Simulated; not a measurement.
# GaAlH2O2: results and run times by method

GaAlH2O2 has 6 atoms, and is taken here as neutral and with spin multiplicity 1. A run at the r²SCAN-D4/def2-SVP level (88 basis functions) took 4.5 s, on 2 threads of an AMD EPYC (Zen 3).

Neighbour distances: Ga–O 1.83 Å, Al–O 1.57 to 1.67 Å. No bond of normal length joins GaAlO2, H and H, which come within 0.82 Å. Single points, run with an electronic-structure code. Hardware for each run: 2 threads of an AMD EPYC (Zen 3).

| Method | Basis | Energy (hartree) | Wall time | Notes |
| --- | --- | --- | --- | --- |
| r²SCAN-D4 | def2-SVP (88 functions) | −2318.42470 | 4.5 s | no search from other starts |
| HF | STO-3G (39 functions) | −2288.61891 | 19 s |  |

No cost ratio is given, since the runs differ in settings.

The r²SCAN-D4/def2-SVP run was launched with `dft run input.yaml --threads 2 --pin off --max-ram 4350MiB --events-out events.jsonl --progress --plain --runs-dir runs`.

Times are wall-clock times, each measured once on a host shared with other jobs, which makes it rough. The program was a development build of December 2026, and later builds may differ in speed. Unless noted, its times include a search for a lower state from other starts. The results hold for the settings shown, and need not be converged.
